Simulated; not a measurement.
# C5H5N: results and run times by method

C5H5N (SMILES C#CCC#CN) has 11 atoms, and is taken here as neutral and with spin multiplicity 1. A run at the CCSD(T)/def2-SVP level (109 basis functions) finished in 20 s, on 2 threads of an Intel Xeon at 2.5 GHz (Skylake/Cascade Lake). Every run below took under a minute.

Neighbour distances: C–N 1.35 Å, C–C 1.22 to 1.47 Å, N–H 1.02 Å, C–H 1.08 to 1.11 Å. Single points, computed with an electronic-structure code. Each one ran with 2 threads of an Intel Xeon at 2.5 GHz (Skylake/Cascade Lake).

| Method | Basis | Energy (hartree) | Correlation energy (hartree) | Wall time | Notes |
| --- | --- | --- | --- | --- | --- |
| MP2 | def2-TZVPP (256 functions) | −247.62762 | −0.97964 | 16 s | 6 frozen orbitals |
| CCSD(T) | def2-SVP (109 functions) | −247.24975 | −0.87817 | 20 s | 6 frozen orbitals |

No ratio is drawn from the two times, since the runs differ in settings.

Another geometry was used too. Neighbour distances: C–N 1.35 Å, C–C 1.20 to 1.45 Å, N–H 1.01 Å, C–H 1.05 to 1.10 Å. Single point, computed with an electronic-structure code. Settings: def2-SVP (109 functions); no search from other starts. r²SCAN-D4 took 2.8 s on 2 threads of an Intel Xeon at 2.5 GHz (Skylake/Cascade Lake). Result: energy −247.80213 hartree, HOMO–LUMO gap 5.92 eV.

The CCSD(T)/def2-SVP run was launched with `dft run input.yaml --threads 2 --pin off --max-ram 5220MiB --events-out events.jsonl --progress --plain --runs-dir runs`.

Each time is the wall time of a single run on a shared host, where other jobs can slow it. The program was a development build of December 2026, and later builds may differ in speed. Unless noted, its times include a search for a lower state from other starts. The results hold for the settings shown, and need not be converged.
